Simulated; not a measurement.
# LuYO3 at 4 levels of theory: results, times and hardware

The system is a crystal of composition LuYO3. A run at the HSE06 level (10 atoms, 4×4×2 k mesh) finished in 1.7 min, on 4 threads of an Intel Xeon Platinum 8488C (Sapphire Rapids). Every run below took under five minutes.

Cell: 10 atoms, space group P2/m, edges of 5.803, 3.614 and 6.250 Å, angles of 90°, 89.9° and 90°, 13.11 Å³ per atom. Single points with forces, stress and bands on a path, run with an electronic-structure code. Settings: no spin polarisation. Each one ran with 4 threads of an Intel Xeon Platinum 8488C (Sapphire Rapids).

| Method | Basis | k mesh | Gap (eV) | Pressure (GPa) | Largest force (eV/Å) | Wall time | Notes |
| --- | --- | --- | --- | --- | --- | --- | --- |
| PBE | PAW, 420 eV | 4×8×4 | 4.04 | 3.4 | 0.117 | 12 s | also fields on a grid |
| r²SCAN | PAW, 500 eV | 4×8×4 | 4.64 | 0.0 | 0.004 | 13 s |  |
| HSE06 | PAW, 420 eV | 4×4×2 | 5.64 | 0.1 | 0.165 | 1.7 min | also fields on a grid |
| PBE0 | PAW, 420 eV | 4×4×2 | 6.36 | 0.2 | 0.166 | 88 s |  |

No ratio to PBE is drawn for r²SCAN, HSE06 or PBE0, since the runs differ in settings.

Starting cell: 10 atoms, space group P2/m, edges of 5.865, 3.636 and 6.285 Å, angles of 90°, 89.9° and 90°, 13.40 Å³ per atom. Relaxation of cell and atoms, run with an electronic-structure code. Settings: plane waves to 500 eV with PAW; a 4×6×4 k mesh; no spin polarisation. r²SCAN took 48 s on 4 threads of an Intel Xeon Platinum 8488C (Sapphire Rapids). Result: relaxed volume 13.11 Å³/atom, gap 4.64 eV.

The HSE06 run was launched with `dft run input.yaml --threads 4 --pin off --max-ram 6451MiB --backend cpu --events-out ev --progress --plain --runs-dir out`.

Times are wall-clock times, each measured once on a host shared with other jobs, which makes it rough. The program was a development build of December 2026, and later builds may differ in speed. Gaps are read on the k mesh, which can miss the band edges. Results belong to these settings; their convergence is not shown here.
